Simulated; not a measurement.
# HBrCl: results and run times by method

HBrCl has 3 atoms, and is taken here with a charge of −1 and with spin multiplicity 1. A run at the PBE0-D4/def2-SVPD level (76 basis functions) finished in 1.6 s, on 1 thread of an Arm Neoverse V2. Every run below took under ten seconds.

No bond of normal length joins Br, H and Cl, which come within 1.97 Å. Single point with forces, run with an electronic-structure code. Settings: def2-SVPD (76 functions). PBE0-D4 took 1.6 s on 1 thread of an Arm Neoverse V2. Result: energy −3034.13672 hartree.

Another geometry was used too. No bond of normal length joins Br, H and Cl, which come within 1.73 Å. Single point with forces, run with an electronic-structure code. Settings: def2-TZVPD (112 functions). ωB97X-V took 8.0 s on 1 thread of an Arm Neoverse V1. Result: energy −3034.70112 hartree.

The PBE0-D4/def2-SVPD run was launched with `dft run input.yaml --threads 1 --pin off --max-ram 2560MiB --backend cpu --events-out ev --progress --plain --runs-dir out`.

Each time is the wall time of a single run on a shared host, where other jobs can slow it. The program was a development build of December 2026, and later builds may differ in speed. Unless noted, its times include a search for a lower state from other starts. The results hold for the settings shown, and need not be converged.
